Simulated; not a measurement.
# GeSi2H4F at 2 levels of theory: results, times and hardware

GeSi2H4F (SMILES F[SiH2][SiH]=[GeH+]) has 8 atoms, and is taken here with a charge of +1 and with spin multiplicity 1. A run at the r²SCAN-D4/def2-SVP level (102 basis functions) finished in 1.1 s, on 2 threads of an Intel Xeon 6975P-C (Granite Rapids). Every run below took under ten seconds.

Neighbour distances include: Ge–Si 2.49 Å, Si–Si 2.41 Å, Si–F 1.61 Å, Ge–H 1.62 Å. Single points, computed with an electronic-structure code. Each run used 2 threads of an Intel Xeon 6975P-C (Granite Rapids).

| Method | Basis | Energy (hartree) | HOMO–LUMO gap (eV) | Wall time | Notes |
| --- | --- | --- | --- | --- | --- |
| r²SCAN-D4 | def2-SVP (102 functions) | −2757.30791 | 2.52 | 1.1 s | no search from other starts |
| HF | STO-3G (45 functions) | −2723.09787 | – | 0.16 s |  |

No ratio is drawn from the two times, since the runs differ in settings.

The r²SCAN-D4/def2-SVP run was launched with `dft run input.yaml --threads 2 --pin off --max-ram 4350MiB --events-out events.jsonl --progress --plain --runs-dir runs`.

Each time is the wall time of a single run on a shared host, where other jobs can slow it. The program was a development build of December 2026, and later builds may differ in speed. Unless noted, its times include a search for a lower state from other starts. The results hold for the settings shown, and need not be converged.
